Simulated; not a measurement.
# LiLaNb4O12: results and run times by method

The system is a crystal of composition LiLaNb4O12. A run at the r²SCAN level (18 atoms, 4×4×3 k mesh) needed 70 s, on 1 thread of an Arm Neoverse V1. Every run below took under five minutes.

Cell: 18 atoms, space group P4/mmm, edges of 5.623, 5.623 and 8.031 Å, angles of 90°, 14.11 Å³ per atom. Single points with forces, stress, populations and field gradients, run with an electronic-structure code. Settings: a 4×4×3 k mesh; no spin polarisation. Each run used 1 thread of an Arm Neoverse V1.

| Method | Basis | Gap (eV) | Pressure (GPa) | Largest force (eV/Å) | Wall time | Notes |
| --- | --- | --- | --- | --- | --- | --- |
| PBE | PAW, 420 eV | 1.35 | −4.7 | 0.134 | 32 s | also fields on a grid |
| r²SCAN | PAW, 500 eV | 1.73 | −8.1 | 0.122 | 70 s |  |

No ratio is drawn from the two times, since the runs differ in settings.

The r²SCAN run was launched with `dft run input.yaml --threads 1 --pin off --max-ram 2560MiB --backend cpu --events-out ev --progress --plain --runs-dir out`.

Times are wall-clock times, each measured once on a host shared with other jobs, which makes it rough. The times of the program are those of a development build of December 2026. Gaps are read on the k mesh, which can miss the band edges. Results belong to these settings; their convergence is not shown here.
